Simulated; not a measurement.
# How long does r²SCAN take for LuLaO3?

The system is a crystal of composition LuLaO3. A run at the r²SCAN level (10 atoms, 6×6×2 k mesh) finished in 20 s, on 1 thread of an Intel Xeon at 2.7 GHz. Every run below took under a minute.

Cell: 10 atoms, space group P6_3/mmc, edges of 3.822, 3.822 and 12.955 Å, angles of 90°, 90° and 120°, 16.39 Å³ per atom. Single points with forces and stress, computed with an electronic-structure code. Settings: no spin polarisation. Each one ran with 1 thread of an Intel Xeon at 2.7 GHz.
- PBE (plane waves to 420 eV with PAW; 6×6×1 mesh): 6.3 s; gap 3.21 eV, pressure 0.0 GPa, largest force 0.004 eV/Å
- r²SCAN (plane waves to 500 eV with PAW; 6×6×2 mesh): 20 s; gap 3.66 eV, pressure −2.2 GPa, largest force 0.156 eV/Å

No cost ratio is given, since the runs differ in settings.

The r²SCAN run was launched with `dft run input.yaml --threads 1 --pin off --max-ram 2560MiB --backend cpu --events-out ev --progress --plain --runs-dir out`.

Times are wall-clock times, each measured once on a host shared with other jobs, which makes it rough. The program was a development build of December 2026, and later builds may differ in speed. Gaps are read on the k mesh, which can miss the band edges. The results hold for the settings shown, and need not be converged.
